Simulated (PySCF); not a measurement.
# C3H5NO at 2 levels of theory: results, times and hardware

C3H5NO (SMILES [CH2][N+](C)=C=O) has 10 atoms, and is taken here with a charge of +1 and with spin multiplicity 2. A run at the B3LYP-D3(BJ)/def2-TZVP level (185 basis functions) took 8.1 s in PySCF, on 1 thread of an Intel Xeon 6975P-C (Granite Rapids). Every run below took under ten seconds.

Neighbour distances: C–O 1.14 Å, C–N 1.27 to 1.49 Å, C–H 1.09 to 1.10 Å. Single points, computed with PySCF 2.14.0 (with in-house routines). Settings: def2-TZVP (185 functions); unrestricted; density fitting. Each one ran with 1 thread of an Intel Xeon 6975P-C (Granite Rapids).
- B3LYP-D3(BJ): 8.1 s; energy −247.05041 hartree
- PBE0-D3(BJ): 7.9 s; energy −246.75552 hartree

Times are wall-clock times, each measured once on a host shared with other jobs, which makes it rough. Results belong to these settings; their convergence is not shown here.
